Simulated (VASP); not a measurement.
Timings for Be3Sb: PBE and HSE06

The system is a crystal of composition Be3Sb. A run at the HSE06 level (8 atoms, 2×2×2 k mesh) took 2.3 min in VASP, with 1 MPI rank on an Intel Xeon Platinum 8375C (Ice Lake). Every run below took under five minutes.

Cell: 8 atoms, space group Pm-3n, edges of 4.617 Å, angles of 90°, 12.30 Å³ per atom. Single points, run with VASP 6.6.1. Settings: no spin polarisation.

Method  Basis                 k mesh  Gap (eV)  Pressure (GPa)  Wall time  Hardware                                          Notes
PBE     PAW (Be, Sb), 600 eV  7×7×7   none      8.9             51 s       1 MPI rank, Intel Xeon (Emerald Rapids)           also fields on a grid
HSE06   PAW (Be, Sb), 520 eV  2×2×2   none      8.8             2.3 min    1 MPI rank, Intel Xeon Platinum 8375C (Ice Lake)

No cost ratio is given, since the runs differ in hardware and settings. The time of HSE06 includes a first step with PBE, which took 6.8 s.

Each step of the HSE06 run was launched with:
    mpirun -np 1 vasp_std > vasp.out

Each time is the wall time of a single run on a shared host, where other jobs can slow it. The 2×2×2 mesh is coarse, and a denser one would cost more. The results hold for the settings shown, and need not be converged.
